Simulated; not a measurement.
# CH2AlSiSn: results and run times by method

CH2AlSiSn (SMILES [AlH2][C]1=[Si]=[Sn-]1) has 6 atoms, and is taken here with a charge of −1 and with spin multiplicity 1. A run at the r²SCAN-D4/def2-SVPD level (116 basis functions) took 3.3 s, on 2 threads of an Arm Neoverse V2. Every run below took under ten seconds.

Neighbour distances include: Sn–Si 2.53 Å, Sn–C 2.14 Å, Si–C 1.85 Å, Al–C 1.89 Å. Single points, run with an electronic-structure code. Each run used 2 threads of an Arm Neoverse V2.
- r²SCAN-D4 (def2-SVPD, 116 functions; no search from other starts; core potential): 3.3 s; energy −785.32522 hartree, HOMO–LUMO gap 1.00 eV
- HF (STO-3G, 52 functions): 0.50 s; energy −6526.17421 hartree

No cost ratio is given, since the runs differ in settings. The highest filled level lies above zero in at least one run, where the extra charge is then held only by the finite basis.

The r²SCAN-D4/def2-SVPD run was launched with `dft run input.yaml --threads 2 --pin off --max-ram 4350MiB --events-out events.jsonl --progress --plain --runs-dir runs`.

Times are wall-clock times, each measured once on a host shared with other jobs, which makes it rough. The times of the program are those of a development build of December 2026. Unless noted, its times include a search for a lower state from other starts. Results belong to these settings; their convergence is not shown here.
